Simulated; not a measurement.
# What PBE and PBE0 cost for C20H14N4

C20H14N4 has 38 atoms, and is taken here with a charge of −1 and with spin multiplicity 2. A run at the PBE0-D4/def2-TZVP level (828 basis functions) took 18 s, on one NVIDIA H100 GPU and 2 threads of an AMD EPYC 7R13 (Zen 3).

Neighbour distances: C–N 1.33 to 1.35 Å, C–C 1.39 to 1.48 Å, C–H 1.10 to 1.11 Å. Single points, computed with an electronic-structure code. Settings: def2-TZVP (828 functions); unrestricted; no search from other starts; density fitting. Each run used one NVIDIA H100 GPU and 2 threads of an AMD EPYC 7R13 (Zen 3).

| Method | Energy (hartree) | Wall time | Notes |
| --- | --- | --- | --- |
| PBE-D4 | −988.80430 | 10 s | started from an earlier run |
| PBE0-D4 | −988.84190 | 18 s |  |

No cost ratio is given, since the runs differ in settings. The highest filled level lies above zero in at least one run, where the extra charge is then held only by the finite basis. A busy host probably lengthened the run of PBE0-D4.

The PBE0-D4 run was launched with `dft run in.yaml --threads 2 --pin off --events-out ev --progress --plain --max-ram 32768MiB --backend cuda --devices 0, --max-vram 18GiB`.

Each time is the wall time of a single run on a shared host, where other jobs can slow it. Other jobs may have used the GPU too. The times of the program are those of a development build of December 2026. The results hold for the settings shown, and need not be converged.
